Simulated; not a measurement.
# How long does MP2 take for Ge3Te4?

Ge3Te4 has 7 atoms, and is taken here as neutral and with spin multiplicity 1. A run at the MP2/def2-SVP level (200 basis functions) needed 13 s, on 4 threads of an Arm Neoverse V2, building on an earlier run. Every run below took under a minute.

Neighbour distances: Te–Te 2.78 Å, Ge–Te 2.58 to 2.69 Å, Ge–Ge 2.51 Å. Single points, computed with an electronic-structure code. Settings: no search from other starts; core potential; started from an earlier run. Each one ran with 4 threads of an Arm Neoverse V2.
- BLYP-D4 (def2-TZVP, 344 functions): 10 s; energy −7303.36759 hartree, HOMO–LUMO gap 1.00 eV
- PBE-D4 (def2-TZVP, 344 functions; also forces): 11 s; energy −7302.41854 hartree, HOMO–LUMO gap 1.04 eV, dipole 1.19 D
- r²SCAN-D4 (def2-TZVP, 344 functions): 21 s; energy −7303.73862 hartree, HOMO–LUMO gap 1.22 eV
- BHLYP-D4 (def2-TZVP, 344 functions): 29 s; energy −7303.07156 hartree, HOMO–LUMO gap 3.98 eV
- PBE0-D4 (def2-TZVP, 344 functions): 32 s; energy −7302.62247 hartree, HOMO–LUMO gap 2.51 eV
- MP2 (def2-SVP, 200 functions; 43 frozen orbitals): 13 s; energy −7294.57341 hartree, correlation energy −1.11235 hartree

No ratio to PBE-D4/def2-TZVP is drawn for the higher levels, since the runs differ in settings.

The MP2/def2-SVP run was launched with `dft run in.yaml --threads 4 --pin off --events-out ev --progress --plain --max-ram 4787MiB`.

Times are wall-clock times, each measured once on a host shared with other jobs, which makes it rough. The times of the program are those of a development build of December 2026. Results belong to these settings; their convergence is not shown here.
